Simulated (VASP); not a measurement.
MoGe at 2 levels of theory: results, times and hardware

The system is a crystal of composition MoGe. A relaxation of cell and atoms at the r²SCAN level (2 atoms, 14×14×14 k mesh) took 17 min in VASP, with 1 MPI rank on an Intel Xeon Platinum 8259CL (Cascade Lake).

Starting cell: 2 atoms, space group Fm-3m, edges of 3.679 Å, angles of 60°, 17.60 Å³ per atom. Relaxations of cell and atoms, computed with VASP 6.6.1. Settings: no spin polarisation.

Method  Basis                      k mesh    Relaxed volume (Å³/atom)  Gap (eV)  Wall time  Hardware
PBE     PAW (Ge_d, Mo_sv), 500 eV  13×13×13  17.04                     none      99 s       1 MPI rank, AMD EPYC (Zen 5)
r²SCAN  PAW (Ge_d, Mo_sv), 600 eV  14×14×14  16.75                     none      17 min     1 MPI rank, Intel Xeon Platinum 8259CL (Cascade Lake)

No cost ratio is given, since the runs differ in hardware and settings. The time of r²SCAN includes a first step with PBE, which took 51 s.

Each step of the r²SCAN run was launched with:
    mpirun -np 1 vasp_std > vasp.out

Each time is the wall time of a single run on a shared host, where other jobs can slow it. The results hold for the settings shown, and need not be converged.
